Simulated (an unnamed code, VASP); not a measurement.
# Rh2AlSb3 at 2 levels of theory: results, times and hardware

The system is a crystal of composition Rh2AlSb3. A relaxation of cell and atoms at the r²SCAN+rVV10 level (6 atoms, 6×6×6 k mesh) took 69 min in VASP, with 1 MPI rank on an Intel Xeon.

Starting cell: 6 atoms, space group P6/mmm, edges of 6.349, 6.349 and 3.887 Å, angles of 90°, 90° and 120°, 22.62 Å³ per atom. Relaxation of cell and atoms, computed with VASP 6.6.1. Settings: plane waves to 550 eV with PAW (Al, Rh_pv, Sb); a 6×6×6 k mesh; no spin polarisation. r²SCAN+rVV10 took 69 min with 1 MPI rank on an Intel Xeon. Result: relaxed volume 23.13 Å³/atom, no gap.

The time of r²SCAN+rVV10 includes a first relaxation with PBE, which took 27 min.

Starting cell: 6 atoms, space group P1, edges of 6.296, 6.376 and 3.829 Å, angles of 90°, 89.7° and 119.8°, 22.22 Å³ per atom. Relaxation of cell and atoms, run with the unnamed code. Further output: fields on a grid. Settings: plane waves to 420 eV with PAW; a 6×6×4 k mesh; no spin polarisation; PBEsol. Result: relaxed volume 19.24 Å³/atom, no gap.

Each step of the r²SCAN+rVV10 run was launched with `mpirun -np 1 vasp_std > vasp.out`.

Times are wall-clock times, each measured once on a host shared with other jobs, which makes it rough. The results hold for the settings shown, and need not be converged.
